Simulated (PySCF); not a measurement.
Timings for PbSi2H6: revPBE, CAM-B3LYP and more

PbSi2H6 has 9 atoms, and is taken here as neutral and with spin multiplicity 1. A run at the CAM-B3LYP level (92 basis functions) took 5.3 s in PySCF, on 2 threads of an Arm Neoverse V1, building on an earlier run. Every run below took under ten seconds.

Neighbour distances: Pb–Si 2.77 Å, Si–H 1.50 Å. Single points with forces, run with PySCF 2.14.0. Settings: Pb def2-SVP with ECP60, Si def2-SVP, H def2-SVP (92 functions); density fitting; started from an earlier run. Each run used 2 threads of an Arm Neoverse V1.

Method     Energy (hartree)  HOMO–LUMO gap (eV)  Dipole (D)  Wall time
revPBE     −775.21326        1.58                2.14        4.3 s
TPSS       −775.26182        1.69                2.22        6.3 s
CAM-B3LYP  −775.21930        5.13                2.09        5.3 s
TPSSh      −775.24705        2.32                2.24        6.6 s

No ratio to revPBE is drawn for TPSS, CAM-B3LYP or TPSSh, because of a start from an earlier run.

The CAM-B3LYP run was launched with:
    OMP_NUM_THREADS=2 python run.py

Times are wall-clock times, each measured once on a host shared with other jobs, which makes it rough. Results belong to these settings; their convergence is not shown here.
